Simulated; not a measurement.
# BSi2 at 13 levels of theory: results, times and hardware

BSi2 has 3 atoms, and is taken here with a charge of +1 and with spin multiplicity 1. A run at the CCSD(T)/def2-QZVPP level (197 basis functions) finished in 99 s, on 1 thread of an Arm Neoverse V1. Every run below took under five minutes.

Neighbour distances: B–Si 1.87 Å. Single points, run with an electronic-structure code. Each one ran with 1 thread of an Arm Neoverse V1.

| Method | Basis | Energy (hartree) | Correlation energy (hartree) | Wall time | Notes |
| --- | --- | --- | --- | --- | --- |
| PBE | cc-pVDZ (50 functions) | −603.02129 | – | 29 s | unrestricted |
| r²SCAN | cc-pVDZ (50 functions) | −603.27675 | – | 67 s | unrestricted; also forces |
| HF | cc-pVDZ (50 functions) | −602.12497 | – | 6.0 s | unrestricted |
| B3LYP | cc-pVDZ (50 functions) | −603.39829 | – | 17 s | unrestricted |
| HSE06 | cc-pVDZ (50 functions) | −603.06049 | – | 22 s | unrestricted |
| PBE0 | cc-pVDZ (50 functions) | −603.05087 | – | 2.9 s |  |
| PBE-QIDH | cc-pVDZ (50 functions) | −602.86812 | – | 21 s | 11 frozen orbitals; unrestricted |
| MP2 | cc-pVDZ (50 functions) | −602.27869 | −0.18351 | 1.0 s | 11 frozen orbitals |
| RPA@PBE | cc-pVDZ (50 functions) | −602.46801 | −0.37725 | 45 s | 11 frozen orbitals; unrestricted |
| SC-NEVPT2(8,8) | cc-pVDZ (50 functions) | −602.28919 | – | 31 s | frozen core |
| CCSD(T) | cc-pVDZ (50 functions) | −602.33847 | −0.24329 | 2.9 s | 11 frozen orbitals; also forces |
| CCSD(T) | def2-QZVPP (197 functions) | −602.42112 | −0.29630 | 99 s | 11 frozen orbitals |
| BCCD(T) | cc-pVDZ (50 functions) | −602.33858 | −0.24339 | 2.0 s | 11 frozen orbitals |
| CCSDT(Q) | cc-pVDZ (50 functions) | −602.34394 | −0.24875 | 14 s | 11 frozen orbitals |

On like hardware and at like settings, SC-NEVPT2(8,8)/cc-pVDZ took about 11 times as long as PBE0/cc-pVDZ, BCCD(T)/cc-pVDZ about 0.71 times and CCSDT(Q)/cc-pVDZ about 4.9 times. A ratio under one can come from fewer iterations or a quieter host. No ratio to PBE0/cc-pVDZ is drawn for some of the others, since the runs differ in settings. ⟨S²⟩ of the unrestricted determinant reaches 1.11, against 0.00 for a pure spin state. CCSDT(Q)/cc-pVDZ lies 5.47 millihartree below CCSD(T)/cc-pVDZ.

The CCSD(T)/def2-QZVPP run was launched with `dft run in.yaml --threads 1 --pin off --events-out ev --progress --plain --max-ram 2393MiB`.

Times are wall-clock times, each measured once on a host shared with other jobs, which makes it rough. The program was a development build of December 2026, and later builds may differ in speed. Unless noted, its times include a search for a lower state from other starts. The results hold for the settings shown, and need not be converged.
